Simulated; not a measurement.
# How long does B2GP-PLYP take for C3H5F3?

C3H5F3 has 11 atoms, and is taken here with a charge of −1 and with spin multiplicity 2. A run at the B2GP-PLYP/x2c-TZVPPall level (256 basis functions) took 2.2 min, on 4 threads of an Arm Neoverse V2. Every run below took under five minutes.

Neighbour distances: C–F 1.38 Å, C–C 1.51 Å, C–H 1.09 to 1.10 Å. Single points with forces, run with an electronic-structure code. Settings: unrestricted. Each run used 4 threads of an Arm Neoverse V2.
- B97 (def2-TZVPD, 276 functions): 79 s; energy −416.83558 hartree
- B2GP-PLYP (x2c-TZVPPall, 256 functions; 6 frozen orbitals; scalar-relativistic): 2.2 min; energy −416.89344 hartree

No cost ratio is given, since the runs differ in settings.

The B2GP-PLYP/x2c-TZVPPall run was launched with `dft run in.yaml --threads 4 --pin off --events-out ev --progress --plain --max-ram 10444MiB`.

Times are wall-clock times, each measured once on a shared host, where other jobs can slow it. The program was a development build of December 2026, and later builds may differ in speed. Unless noted, its times include a search for a lower state from other starts. The results hold for the settings shown, and need not be converged.
